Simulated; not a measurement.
# The cost of calculations on Ga3Al5O12

The system is a periodic cell of composition Ga3Al5O12. A run at the HSE06 level (160 atoms, 1×1×1 k mesh) finished in 59 s, on one NVIDIA GB200 GPU and 8 threads of an Arm Neoverse V2. Every run below took under a minute.

Cell: 160 atoms, space group P1, edges of 12.002, 11.853 and 11.393 Å, angles of 90°, 103.9° and 90°, 9.83 Å³ per atom. Single point with forces, populations and analysis of states, run with an electronic-structure code. Settings: plane waves to 420 eV with PAW; a 1×1×1 k mesh; no spin polarisation. HSE06 took 59 s on one NVIDIA GB200 GPU and 8 threads of an Arm Neoverse V2. Result: gap 5.34 eV, largest force 0.219 eV/Å.

Starting cell: 160 atoms, space group P1, edges of 11.989, 11.871 and 11.403 Å, angles of 90°, 103.9° and 90°, 9.85 Å³ per atom. Relaxation of the atoms and part of the cell, run with an electronic-structure code. Further output: populations. Settings: plane waves to 420 eV with PAW; a 1×1×1 shifted k mesh; no spin polarisation. PBEsol took 7.3 s on one NVIDIA GB200 GPU and 8 threads of an Arm Neoverse V2. Result: relaxed volume 9.83 Å³/atom, gap 4.72 eV.

The HSE06 run was launched with `dft run in.yaml --threads 8 --pin off --max-ram 118750MiB --runs-dir r --events-out ev --progress --plain --backend cuda --devices 0, --max-vram 170GiB`.

Times are wall-clock times, each measured once on a shared host, where other jobs can slow it. Other jobs may have used the GPU too. The times of the program are those of a development build of December 2026. Gaps are read on the k mesh, which can miss the band edges. Results belong to these settings; their convergence is not shown here.
